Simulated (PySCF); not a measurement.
# What PBE0 and B3LYP cost for C7H16N2Si

C7H16N2Si (SMILES CC1CCN([SiH3])N1C1CC1) has 26 atoms, and is taken here as neutral and with spin multiplicity 1. An NMR calculation at the B3LYP/pcSseg-1 level (257 basis functions) needed 74 s in PySCF, on 1 thread of an Arm Neoverse V1. Every run below took under five minutes.

Neighbour distances include: Si–N 1.73 Å, N–N 1.41 Å, C–N 1.44 to 1.47 Å, C–C 1.49 to 1.54 Å. NMR calculations, computed with PySCF 2.14.0 (with in-house routines). Settings: pcSseg-1 (257 functions); density fitting. Each one ran with 1 thread of an Arm Neoverse V1.
- B3LYP: 74 s; mean C shielding 147.1 ppm, mean H shielding 29.26 ppm, HOMO–LUMO gap 6.54 eV
- PBE0 (continuum solvent, dimethylsulfoxide): 77 s; mean C shielding 153.5 ppm, mean H shielding 29.08 ppm, HOMO–LUMO gap 6.97 eV

No ratio is drawn from the two times, since the runs differ in settings.

Each time is the wall time of a single run on a host shared with other jobs, which makes it rough. The results hold for the settings shown, and need not be converged.
